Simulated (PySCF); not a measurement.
# C3H8GeNO: results and run times by method

C3H8GeNO has 14 atoms, and is taken here with a charge of −1 and with spin multiplicity 1. An NMR calculation at the PBE0/pcSseg-1 level (166 basis functions) finished in 30 s in PySCF, on 1 thread of an AMD EPYC.

Neighbour distances include: Ge–O 2.08 Å, Ge–C 2.07 Å, C–O 1.27 Å, C–N 1.28 Å. NMR calculations, run with PySCF 2.14.0 (with in-house routines). Settings: pcSseg-1 (166 functions); density fitting. Each one ran with 1 thread of an AMD EPYC.

| Method | Mean C shielding (ppm) | Mean H shielding (ppm) | HOMO–LUMO gap (eV) | Wall time |
| --- | --- | --- | --- | --- |
| OPBE | 124.0 | 29.43 | 3.54 | 48 s |
| PBE0 | 118.6 | 29.50 | 5.14 | 30 s |

On like hardware and at like settings, PBE0 took about 0.64 times as long as OPBE. A ratio under one can come from fewer iterations or a quieter host.

Each time is the wall time of a single run on a host shared with other jobs, which makes it rough. The results hold for the settings shown, and need not be converged.
